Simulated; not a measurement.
C5H10N at 3 levels of theory: results, times and hardware

C5H10N (SMILES C=C1CC[NH2+]C1) has 16 atoms, and is taken here with a charge of +1 and with spin multiplicity 1. A run at the CCSD(T)/def2-SVP level (134 basis functions) finished in 19 s, on 4 threads of an Arm Neoverse V1. Every run below took under a minute.

Neighbour distances: C–N 1.52 Å, C–C 1.33 to 1.53 Å, N–H 1.03 Å, C–H 1.09 to 1.10 Å. Single points, computed with an electronic-structure code. Each run used 4 threads of an Arm Neoverse V1.

Method   Basis                       Energy (hartree)  Correlation energy (hartree)  Wall time  Notes
MP2      def2-TZVPP (326 functions)  −250.49661        −1.03058                      7.5 s      6 frozen orbitals
CCSD(T)  def2-SVP (134 functions)    −250.13605        −0.94419                      19 s       6 frozen orbitals

No ratio is drawn from the two times, since the runs differ in settings.

Another geometry was used too. Neighbour distances: C–N 1.49 Å, C–C 1.32 to 1.52 Å, N–H 1.02 to 1.03 Å, C–H 1.07 to 1.09 Å. Single point, run with an electronic-structure code. Settings: def2-SVP (134 functions); no search from other starts. r²SCAN-D4 took 1.5 s on 4 threads of an Arm Neoverse V1. Result: energy −250.69947 hartree.

The CCSD(T)/def2-SVP run was launched with:
    dft run input.yaml --threads 4 --pin off --max-ram 7830MiB --events-out events.jsonl --progress --plain --runs-dir runs

Times are wall-clock times, each measured once on a host shared with other jobs, which makes it rough. The program was a development build of December 2026, and later builds may differ in speed. Unless noted, its times include a search for a lower state from other starts. Results belong to these settings; their convergence is not shown here.
